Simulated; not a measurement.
# The cost of calculations on P3

P3 has 3 atoms, and is taken here with a charge of +1 and with spin multiplicity 3, which need not be its ground state. A run at the CCSD(T)/def2-TZVPP level (126 basis functions) needed 4.8 s, on 4 threads of an Arm Neoverse V1, building on an earlier run.

Neighbour distances: P–P 2.04 to 2.49 Å. Single points, run with an electronic-structure code. Settings: unrestricted; no search from other starts. Each run used 4 threads of an Arm Neoverse V1.

| Method | Basis | Energy (hartree) | Correlation energy (hartree) | Wall time | Notes |
| --- | --- | --- | --- | --- | --- |
| LDA | def2-TZVP (111 functions) | −1019.95956 | – | 0.50 s | started from an earlier run |
| PBE-D4 | def2-TZVP (111 functions) | −1023.27139 | – | 0.90 s | started from an earlier run |
| r²SCAN-D4 | def2-TZVP (111 functions) | −1023.64976 | – | 2.6 s | started from an earlier run |
| HF | STO-3G (27 functions) | −1010.52360 | – | 0.10 s |  |
| BHLYP-D4 | def2-TZVP (111 functions) | −1023.72228 | – | 1.5 s | started from an earlier run |
| LC-ωPBE | def2-TZVP (111 functions) | −1023.37769 | – | 1.4 s | started from an earlier run |
| r²SCAN0-D4 | def2-TZVP (111 functions) | −1023.63053 | – | 3.0 s | started from an earlier run |
| MP2 | def2-TZVP (111 functions) | −1022.26141 | −0.33551 | 0.80 s | 15 frozen orbitals; started from an earlier run |
| RPA@PBE | def2-TZVP (111 functions) | −1022.51825 | −0.64837 | 1.4 s | 15 frozen orbitals; started from an earlier run |
| CCSD(T) | def2-TZVPP (126 functions) | −1022.34470 | −0.41858 | 4.8 s | 15 frozen orbitals; started from an earlier run |

No ratio to PBE-D4/def2-TZVP is drawn for the higher levels, because of different settings or a start from an earlier run. ⟨S²⟩ of the unrestricted determinant reaches 2.62, against 2.00 for a pure spin state. The T1 diagnostic reaches 0.053, so coupled cluster is less dependable here than usual.

The CCSD(T)/def2-TZVPP run was launched with `dft run in.yaml --threads 4 --pin off --events-out ev --progress --plain --max-ram 3916MiB`.

Times are wall-clock times, each measured once on a host shared with other jobs, which makes it rough. The program was a development build of December 2026, and later builds may differ in speed. Results belong to these settings; their convergence is not shown here.
